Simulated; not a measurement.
# The cost of calculations on GaSnGeH3O

GaSnGeH3O has 7 atoms, and is taken here as neutral and with spin multiplicity 1. A run at the CCSD(T)/def2-SVP level (119 basis functions) needed 33 s, on 2 threads of an Arm Neoverse V1.

Neighbour distances include: Sn–Ge 2.86 Å, Ga–Sn 3.01 Å, Ga–Ge 2.66 Å, Sn–O 2.30 Å. Single points, computed with an electronic-structure code. Settings: core potential. Each one ran with 2 threads of an Arm Neoverse V1.

| Method | Basis | Energy (hartree) | Correlation energy (hartree) | Wall time | Notes |
| --- | --- | --- | --- | --- | --- |
| MP2 | def2-TZVPP (219 functions) | −4289.62952 | −1.02743 | 11 s | 23 frozen orbitals |
| CCSD(T) | def2-SVP (119 functions) | −4288.75038 | −0.76650 | 33 s | 23 frozen orbitals |

No ratio is drawn from the two times, since the runs differ in settings.

The CCSD(T)/def2-SVP run was launched with `dft run input.yaml --threads 2 --pin off --max-ram 4350MiB --events-out events.jsonl --progress --plain --runs-dir runs`.

Each time is the wall time of a single run on a host shared with other jobs, which makes it rough. The program was a development build of December 2026, and later builds may differ in speed. Unless noted, its times include a search for a lower state from other starts. Results belong to these settings; their convergence is not shown here.
